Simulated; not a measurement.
# The cost of calculations on C2H2BI

C2H2BI has 6 atoms, and is taken here as neutral and with spin multiplicity 1. A run at the CCSD(T)/def2-TZVPP level (171 basis functions) needed 70 s, on 2 threads of an Arm Neoverse V2.

Neighbour distances include: C–I 2.17 to 2.36 Å, B–I 2.67 Å, C–C 1.29 Å, B–C 1.53 Å. Single points, computed with an electronic-structure code. Settings: def2-TZVPP (171 functions); core potential. Each run used 2 threads of an Arm Neoverse V2.
- PBE-D4: 1.9 s; energy −399.69833 hartree
- r²SCAN-D4: 3.7 s; energy −399.89927 hartree
- B3LYP-D4: 2.6 s; energy −399.95958 hartree
- PBE0-D4: 2.6 s; energy −399.73082 hartree, HOMO–LUMO gap 4.69 eV
- ωB97M-V: 9.0 s; energy −399.79097 hartree
- CCSD(T) (7 frozen orbitals): 70 s; energy −399.03965 hartree, correlation energy −0.91391 hartree

At the same numerical settings on the same kind of machine, r²SCAN-D4 took about 2.0 times as long as PBE-D4, ωB97M-V about 4.7 times and CCSD(T) about 37 times.

The CCSD(T) run was launched with `dft run in.yaml --threads 2 --pin off --events-out ev --progress --plain --max-ram 4352MiB`.

Times are wall-clock times, each measured once on a host shared with other jobs, which makes it rough. The times of the program are those of a development build of December 2026. Unless noted, its times include a search for a lower state from other starts. Results belong to these settings; their convergence is not shown here.
